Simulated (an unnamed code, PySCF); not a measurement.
# Timings for C6H3FO2: KT3, PBE0 and more

C6H3FO2 (SMILES C#CC1=C(F)OC(=O)C1) has 12 atoms, and is taken here as neutral and with spin multiplicity 1. An NMR calculation at the PBE0/pcSseg-1 level (168 basis functions) finished in 39 s in PySCF, on 1 thread of an Intel Xeon at 2.7 GHz.

Neighbour distances: C–F 1.32 Å, C–O 1.19 to 1.37 Å, C–C 1.20 to 1.52 Å, C–H 1.05 to 1.09 Å. NMR calculations, computed with PySCF 2.14.0 (with in-house routines). Settings: density fitting.

| Method | Basis | Mean C shielding (ppm) | Mean H shielding (ppm) | HOMO–LUMO gap (eV) | Wall time | Hardware | Notes |
| --- | --- | --- | --- | --- | --- | --- | --- |
| KT3 | 6-31G* (132 functions) | 104.0 | 29.39 | 3.85 | 12 s | 1 thread, Arm Neoverse V1 | continuum solvent, cyclohexane |
| PBE0 | pcSseg-1 (168 functions) | 81.1 | 28.43 | 5.88 | 39 s | 1 thread, Intel Xeon at 2.7 GHz | also field gradients and fields on a grid |
| ωB97X-D | pcSseg-1 (168 functions) | 80.9 | 28.56 | 9.43 | 24 s | 1 thread, Arm Neoverse V1 | also field gradients |

No ratio to KT3/6-31G* is drawn for PBE0/pcSseg-1 or ωB97X-D/pcSseg-1, since the runs differ in hardware or settings.

Neighbour distances: C–F 1.32 Å, C–O 1.19 to 1.37 Å, C–C 1.20 to 1.52 Å, C–H 1.05 to 1.09 Å. Single point, computed with the unnamed code. Settings: def2-SVP (141 functions); no search from other starts. r²SCAN-D4 result: energy −480.04183 hartree.

The r²SCAN-D4/def2-SVP run was launched with `dft run input.yaml --threads 4 --pin off --max-ram 7830MiB --events-out events.jsonl --progress --plain --runs-dir runs`.

Times are wall-clock times, each measured once on a host shared with other jobs, which makes it rough. Results belong to these settings; their convergence is not shown here.
